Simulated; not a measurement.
# How long does CCSD(T) take for CH7GaN2O?

CH7GaN2O (SMILES C[NH][Ga]([NH2])[OH]) has 12 atoms, and is taken here as neutral and with spin multiplicity 1. A run at the CCSD(T)/def2-SVP level (123 basis functions) finished in 26 s, on 2 threads of an Arm Neoverse V1.

Neighbour distances include: Ga–O 1.79 Å, Ga–N 1.81 to 1.82 Å, C–N 1.44 Å, O–H 0.96 Å. Single points, run with an electronic-structure code. Each run used 2 threads of an Arm Neoverse V1.
- PBE0 (def2-SVPD, 177 functions; also forces): 7.2 s; energy −2151.06261 hartree, HOMO–LUMO gap 5.92 eV, dipole 2.08 D
- MP2 (def2-TZVPP, 270 functions; 13 frozen orbitals): 8.4 s; energy −2150.19513 hartree, correlation energy −1.07809 hartree
- CCSD(T) (def2-SVP, 123 functions; 13 frozen orbitals): 26 s; energy −2149.53503 hartree, correlation energy −0.94292 hartree

No ratio to PBE0/def2-SVPD is drawn for MP2/def2-TZVPP or CCSD(T)/def2-SVP, since the runs differ in settings.

Another geometry was used too. Neighbour distances include: Ga–O 1.74 Å, Ga–N 1.85 Å, C–N 1.46 Å, O–H 0.95 Å. Single point, run with an electronic-structure code. Settings: def2-SVP (123 functions); no search from other starts. r²SCAN-D4 took 2.7 s on 2 threads of an Arm Neoverse V1. Result: energy −2151.40316 hartree, HOMO–LUMO gap 4.91 eV.

The CCSD(T)/def2-SVP run was launched with `dft run input.yaml --threads 2 --pin off --max-ram 5220MiB --events-out events.jsonl --progress --plain --runs-dir runs`.

Each time is the wall time of a single run on a host shared with other jobs, which makes it rough. The times of the program are those of a development build of December 2026. Unless noted, its times include a search for a lower state from other starts. The results hold for the settings shown, and need not be converged.
